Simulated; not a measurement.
# What PBE and PBE0 cost for Al6P6H18

Al6P6H18 has 30 atoms, and is taken here as neutral and with spin multiplicity 1. A run at the PBE0-D4/def2-TZVP level (552 basis functions) took 22 s, on one NVIDIA H100 GPU and 2 threads of an AMD EPYC 7R13 (Zen 3), building on an earlier run.

Neighbour distances: Al–P 2.36 to 2.43 Å, P–H 1.43 Å, Al–H 1.60 to 1.62 Å. Single points, computed with an electronic-structure code. Settings: def2-TZVP (552 functions); no search from other starts; density fitting; started from an earlier run. Hardware for each run: one NVIDIA H100 GPU and 2 threads of an AMD EPYC 7R13 (Zen 3).

| Method | Energy (hartree) | HOMO–LUMO gap (eV) | Dipole (D) | Wall time | Notes |
| --- | --- | --- | --- | --- | --- |
| PBE-D4 | −3512.14502 | 3.74 | – | 18 s |  |
| r²SCAN-D4 | −3513.60068 | 4.14 | – | 17 s |  |
| PBE0-D4 | −3512.48566 | 5.59 | 7.64 | 22 s | also forces |

No ratio to PBE-D4 is drawn for r²SCAN-D4 or PBE0-D4, because of different settings or a start from an earlier run. A busy host probably lengthened the runs of PBE-D4, r²SCAN-D4 and PBE0-D4.

The PBE0-D4 run was launched with `dft run in.yaml --threads 2 --pin off --events-out ev --progress --plain --max-ram 32768MiB --backend cuda --devices 0, --max-vram 18GiB`.

Each time is the wall time of a single run on a shared host, where other jobs can slow it. Other jobs may have used the GPU too. The times of the program are those of a development build of December 2026. The results hold for the settings shown, and need not be converged.
